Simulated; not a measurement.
# C6H18FN3Si: results and run times by method

C6H18FN3Si has 29 atoms, and is taken here as neutral and with spin multiplicity 1. A run at the CCSD(T)/def2-TZVP level (440 basis functions) needed 34 s, on one NVIDIA H100 GPU and 4 threads of an AMD EPYC 7R13 (Zen 3). Every run below took under a minute.

Neighbour distances: Si–F 1.64 Å, Si–N 1.72 Å, C–N 1.44 Å, C–H 1.10 to 1.11 Å. Single points, computed with an electronic-structure code. Hardware for each run: one NVIDIA H100 GPU and 4 threads of an AMD EPYC 7R13 (Zen 3).

| Method | Basis | Energy (hartree) | Dipole (D) | Wall time | Notes |
| --- | --- | --- | --- | --- | --- |
| LDA | def2-TZVPP | −788.02397 | 1.69 | 3.1 s | also forces |
| PBE-D4 | def2-TZVPP | −792.65049 | 1.63 | 2.8 s | also forces |
| B97M-V | def2-TZVPP | −793.28084 | 1.62 | 4.3 s | also forces |
| r²SCAN-D4 | def2-TZVPP | −793.11083 | 1.68 | 3.4 s | also forces |
| B3LYP-D4 | def2-TZVPP | −793.49056 | 1.73 | 2.4 s | also forces |
| PBE0-D4 | def2-TZVPP | −792.73149 | 1.74 | 2.8 s | also forces |
| ωB97M-V | def2-TZVPP | −793.17172 | 1.73 | 4.5 s | also forces |
| B2PLYP | def2-TZVPP | −792.87822 | – | 3.5 s |  |
| MP2 | def2-TZVPP | −791.80634 | – | 2.3 s |  |
| CCSD(T) | def2-TZVP (440 functions) | −791.92708 | – | 34 s |  |

No ratio to PBE-D4/def2-TZVPP is drawn for the higher levels, because of different settings or a GPU on a shared host.

Each time is the wall time of a single run on a shared host, where other jobs can slow it. Other jobs may have used the GPU too. The program was a development build of December 2026, and later builds may differ in speed. Unless noted, its times include a search for a lower state from other starts. The results hold for the settings shown, and need not be converged.
